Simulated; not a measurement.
# The cost of calculations on C2H5NSSi

C2H5NSSi (SMILES N[SiH2]C1=CS1) has 10 atoms, and is taken here as neutral and with spin multiplicity 1. A run at the CCSD(T)/def2-TZVPP level (247 basis functions) finished in 2.2 min, on 4 threads of an Arm Neoverse V1.

Neighbour distances include: C–S 1.79 to 1.91 Å, Si–N 1.71 Å, Si–C 1.84 Å, C–C 1.28 Å. Single points, run with an electronic-structure code. Each run used 4 threads of an Arm Neoverse V1.

| Method | Basis | Energy (hartree) | Correlation energy (hartree) | HOMO–LUMO gap (eV) | Dipole (D) | Wall time | Notes |
| --- | --- | --- | --- | --- | --- | --- | --- |
| PBE-D4 | def2-TZVPP (247 functions) | −821.19584 | – | 2.51 | 3.59 | 2.5 s | also forces |
| r²SCAN-D4 | def2-TZVPP (247 functions) | −821.54696 | – | 2.83 | 3.73 | 5.5 s | also forces |
| B3LYP-D4 | def2-TZVPP (247 functions) | −821.73238 | – | 4.20 | 3.59 | 4.9 s | also forces |
| PBE0-D4 | def2-TZVPP (247 functions) | −821.26232 | – | 4.62 | – | 3.2 s |  |
| ωB97X-V | def2-TZVPP (247 functions) | −821.52733 | – | 9.18 | – | 8.0 s |  |
| B2PLYP | def2-TZVPP (247 functions) | −821.31774 | – | – | – | 6.5 s | 13 frozen orbitals |
| MP2 | def2-QZVPP (461 functions) | −820.48371 | −0.87781 | – | – | 26 s | 13 frozen orbitals |
| CCSD(T) | def2-TZVPP (247 functions) | −820.47835 | −0.89938 | – | – | 2.2 min | 13 frozen orbitals |

On like hardware and at like settings, r²SCAN-D4/def2-TZVPP took about 2.2 times as long as PBE-D4/def2-TZVPP, and B3LYP-D4/def2-TZVPP about 2.0 times. No ratio to PBE-D4/def2-TZVPP is drawn for the other higher levels, since the runs differ in settings.

The CCSD(T)/def2-TZVPP run was launched with `dft run in.yaml --threads 4 --pin off --events-out ev --progress --plain --max-ram 10444MiB`.

Each time is the wall time of a single run on a host shared with other jobs, which makes it rough. The times of the program are those of a development build of December 2026. Unless noted, its times include a search for a lower state from other starts. Results belong to these settings; their convergence is not shown here.
